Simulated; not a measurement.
# What HF and r²SCAN cost for AlSiPH6

AlSiPH6 (SMILES [SiH2+][AlH2-][PH2]) has 9 atoms, and is taken here as neutral and with spin multiplicity 1. A run at the r²SCAN-D4/def2-SVP level (84 basis functions) took 1.9 s, on 1 thread of an AMD EPYC 7R43 (Zen 3).

Neighbour distances include: Al–P 2.33 Å, Al–Si 2.48 Å, P–H 1.40 Å, Si–H 1.48 to 1.49 Å. Single points, computed with an electronic-structure code. Each one ran with 1 thread of an AMD EPYC 7R43 (Zen 3).

| Method | Basis | Energy (hartree) | HOMO–LUMO gap (eV) | Wall time | Notes |
| --- | --- | --- | --- | --- | --- |
| r²SCAN-D4 | def2-SVP (84 functions) | −876.44485 | 1.72 | 1.9 s | no search from other starts |
| HF | STO-3G (33 functions) | −864.92897 | – | 0.20 s |  |

No cost ratio is given, since the runs differ in settings.

The r²SCAN-D4/def2-SVP run was launched with `dft run input.yaml --threads 1 --pin off --max-ram 2610MiB --events-out events.jsonl --progress --plain --runs-dir runs`.

Times are wall-clock times, each measured once on a host shared with other jobs, which makes it rough. The program was a development build of December 2026, and later builds may differ in speed. Unless noted, its times include a search for a lower state from other starts. The results hold for the settings shown, and need not be converged.
